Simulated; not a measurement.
# What PBE and HSE06 cost for LaCuSO

The system is a crystal of composition LaCuSO. A run at the HSE06 level (8 atoms, 3×3×1 k mesh) took 34 s, on 2 threads of an Intel Xeon 6975P-C (Granite Rapids).

Cell: 8 atoms, space group P4/nmm, edges of 3.981, 3.981 and 8.872 Å, angles of 90°, 17.58 Å³ per atom. Single points with forces and stress, computed with an electronic-structure code. Settings: plane waves to 420 eV with PAW; no spin polarisation.

| Method | k mesh | Gap (eV) | Pressure (GPa) | Largest force (eV/Å) | Wall time | Hardware | Notes |
| --- | --- | --- | --- | --- | --- | --- | --- |
| PBE | 5×5×2 | 1.44 | −0.1 | 1.796 | 8.1 s | 1 thread, Arm Neoverse V1 |  |
| HSE06 | 3×3×1 | 2.78 | −1.2 | 1.817 | 34 s | 2 threads, Intel Xeon 6975P-C (Granite Rapids) | also DOS, Bader charges, populations and fields on a grid |

No ratio is drawn from the two times, since the runs differ in hardware and settings. The forces show that the atoms are well away from equilibrium.

Starting cell: 8 atoms, space group P4/nmm, edges of 4.020, 4.020 and 8.569 Å, angles of 90°, 17.31 Å³ per atom. Relaxation of the atoms, run with an electronic-structure code. Further output: DOS, Bader charges, populations and fields on a grid. Settings: plane waves to 500 eV with PAW; a 6×6×3 k mesh; no spin polarisation; started from an earlier run. r²SCAN+U (U = 2.71 eV on Cu) took 1.7 min on 2 threads of an Arm Neoverse V1. Result: gap 2.29 eV.

The HSE06 run was launched with `dft run input.yaml --threads 2 --pin off --max-ram 5120MiB --backend cpu --events-out ev --progress --plain --runs-dir out`.

Times are wall-clock times, each measured once on a shared host, where other jobs can slow it. The times of the program are those of a development build of December 2026. Gaps are read on the k mesh, which can miss the band edges. The 3×3×1 mesh is coarse, and a denser one would cost more. The results hold for the settings shown, and need not be converged.
